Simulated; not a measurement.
AlSi2H6OF at 2 levels of theory: results, times and hardware

AlSi2H6OF (SMILES F[SiH2][O][AlH2-][SiH2+]) has 11 atoms, and is taken here as neutral and with spin multiplicity 1. A run at the r²SCAN-D4/def2-SVP level (112 basis functions) needed 1.2 s, on 2 threads of an Intel Xeon 6975P-C (Granite Rapids). Every run below took under ten seconds.

Neighbour distances include: Al–Si 2.49 Å, Si–F 1.62 Å, Si–O 1.60 Å, Al–O 1.72 Å. Single points, computed with an electronic-structure code. Each run used 2 threads of an Intel Xeon 6975P-C (Granite Rapids).

Method     Basis                     Energy (hartree)  HOMO–LUMO gap (eV)  Wall time  Notes
r²SCAN-D4  def2-SVP (112 functions)  −999.60177        2.13                1.2 s      no search from other starts
HF         STO-3G (43 functions)     −985.58490        –                   0.16 s

No cost ratio is given, since the runs differ in settings.

The r²SCAN-D4/def2-SVP run was launched with:
    dft run input.yaml --threads 2 --pin off --max-ram 4350MiB --events-out events.jsonl --progress --plain --runs-dir runs

Times are wall-clock times, each measured once on a shared host, where other jobs can slow it. The program was a development build of December 2026, and later builds may differ in speed. Unless noted, its times include a search for a lower state from other starts. Results belong to these settings; their convergence is not shown here.
